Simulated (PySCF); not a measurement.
# How long does TPSSh take for YH6O3?

YH6O3 has 10 atoms, and is taken here with a charge of +3 and with spin multiplicity 1. A run at the TPSSh level (103 basis functions) finished in 7.3 s in PySCF, on 2 threads of an Arm Neoverse V1, building on an earlier run.

Neighbour distances: Y–O 2.22 Å, O–H 0.99 Å. Single points with forces, run with PySCF 2.14.0. Settings: Y def2-SVP with ECP28, O def2-SVP, H def2-SVP (103 functions); density fitting; started from an earlier run. Hardware for each run: 2 threads of an Arm Neoverse V1.
- PBE: 4.8 s; energy −266.10476 hartree, HOMO–LUMO gap 5.49 eV
- TPSS: 8.2 s; energy −266.36586 hartree, HOMO–LUMO gap 5.85 eV
- HF: 1.9 s; energy −264.81429 hartree, HOMO–LUMO gap 16.39 eV
- TPSSh: 7.3 s; energy −266.33829 hartree, HOMO–LUMO gap 6.92 eV

No ratio to PBE is drawn for TPSS or TPSSh, because of a start from an earlier run.

The TPSSh run was launched with `OMP_NUM_THREADS=2 python run.py`.

Each time is the wall time of a single run on a host shared with other jobs, which makes it rough. The results hold for the settings shown, and need not be converged.
